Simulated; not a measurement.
# What BLYP and CCSD(T) cost for CH7FGeSi

CH7FGeSi (SMILES FC[SiH2][GeH3]) has 11 atoms, and is taken here as neutral and with spin multiplicity 1. A run at the CCSD(T)/def2-TZVPP level (250 basis functions) needed 1.9 min, on 4 threads of an Intel Xeon Platinum 8259CL (Cascade Lake).

Neighbour distances include: Ge–Si 2.38 Å, Si–C 1.90 Å, C–F 1.39 Å, Ge–H 1.54 Å. Single points, computed with an electronic-structure code. Each one ran with 4 threads of an Intel Xeon Platinum 8259CL (Cascade Lake).

| Method | Basis | Energy (hartree) | Correlation energy (hartree) | HOMO–LUMO gap (eV) | Dipole (D) | Wall time | Notes |
| --- | --- | --- | --- | --- | --- | --- | --- |
| BLYP-D4 | def2-TZVPP (250 functions) | −2508.73469 | – | 6.30 | – | 1.9 s |  |
| revPBE-D4 | def2-TZVPP (250 functions) | −2508.46066 | – | 6.34 | – | 1.9 s |  |
| B97M-V | def2-TZVPP (250 functions) | −2508.21115 | – | 6.78 | – | 7.5 s |  |
| r²SCAN-D4 | def2-TZVPP (250 functions) | −2508.60484 | – | 6.88 | 1.47 | 4.2 s | also forces |
| BHLYP-D4 | def2-TZVPP (250 functions) | −2508.63303 | – | 10.15 | – | 3.2 s |  |
| HSE06-D4 | def2-TZVPP (250 functions) | −2508.16785 | – | 7.53 | – | 3.5 s |  |
| PBE0-D4 | def2-TZVPP (250 functions) | −2508.18153 | – | 8.29 | – | 3.0 s |  |
| PBE-QIDH | def2-TZVPP (250 functions) | −2507.74437 | – | – | – | 5.5 s | 16 frozen orbitals |
| MP2 | cc-pVTZ (235 functions) | −2506.52603 | −0.75684 | – | – | 13 s | 16 frozen orbitals |
| RPA@PBE | def2-TZVPP (250 functions) | −2507.02206 | −1.35647 | – | – | 4.3 s | 16 frozen orbitals |
| CCSD(T) | def2-TZVPP (250 functions) | −2506.62169 | −0.88673 | – | – | 1.9 min | 16 frozen orbitals |

On like hardware and at like settings, PBE-QIDH/def2-TZVPP took about 3.0 times as long as BLYP-D4/def2-TZVPP, RPA@PBE/def2-TZVPP about 2.3 times and CCSD(T)/def2-TZVPP about 60 times. No ratio to BLYP-D4/def2-TZVPP is drawn for r²SCAN-D4/def2-TZVPP or MP2/cc-pVTZ, since the runs differ in settings.

The CCSD(T)/def2-TZVPP run was launched with `dft run in.yaml --threads 4 --pin off --events-out ev --progress --plain --max-ram 10444MiB`.

Each time is the wall time of a single run on a shared host, where other jobs can slow it. The program was a development build of December 2026, and later builds may differ in speed. Unless noted, its times include a search for a lower state from other starts. The results hold for the settings shown, and need not be converged.
